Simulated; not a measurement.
The cost of calculations on CH6BFSSi

CH6BFSSi (SMILES CSB(F)[SiH3]) has 11 atoms, and is taken here as neutral and with spin multiplicity 1. A run at the CCSD(T)/def2-TZVPP level (261 basis functions) needed 2.8 min, on 4 threads of an Arm Neoverse V1.

Neighbour distances include: C–S 1.81 Å, B–S 1.79 Å, B–Si 2.03 Å, B–F 1.33 Å. Single points, computed with an electronic-structure code. Each run used 4 threads of an Arm Neoverse V1.

Method     Basis                       Energy (hartree)  Correlation energy (hartree)  HOMO–LUMO gap (eV)  Dipole (D)  Wall time  Notes
PBE-D4     def2-TZVPP (261 functions)  −853.74120        –                             4.45                2.14        2.8 s      also forces
r²SCAN-D4  def2-TZVPP (261 functions)  −854.11673        –                             4.91                2.21        6.0 s      also forces
B3LYP-D4   def2-TZVPP (261 functions)  −854.31577        –                             6.09                2.19        5.5 s      also forces
PBE0-D4    def2-TZVPP (261 functions)  −853.81614        –                             6.50                –           3.4 s
ωB97X-V    def2-TZVPP (261 functions)  −854.09626        –                             10.97               –           8.0 s
B2PLYP     def2-TZVPP (261 functions)  −853.88395        –                             –                   –           6.5 s      13 frozen orbitals
MP2        def2-QZVPP (491 functions)  −853.02789        −0.89147                      –                   –           24 s       13 frozen orbitals
CCSD(T)    def2-TZVPP (261 functions)  −853.02371        −0.91473                      –                   –           2.8 min    13 frozen orbitals

On like hardware and at like settings, r²SCAN-D4/def2-TZVPP took about 2.2 times as long as PBE-D4/def2-TZVPP, and B3LYP-D4/def2-TZVPP about 2.0 times. No ratio to PBE-D4/def2-TZVPP is drawn for the other higher levels, since the runs differ in settings.

The CCSD(T)/def2-TZVPP run was launched with:
    dft run in.yaml --threads 4 --pin off --events-out ev --progress --plain --max-ram 10444MiB

Times are wall-clock times, each measured once on a shared host, where other jobs can slow it. The times of the program are those of a development build of December 2026. Unless noted, its times include a search for a lower state from other starts. The results hold for the settings shown, and need not be converged.
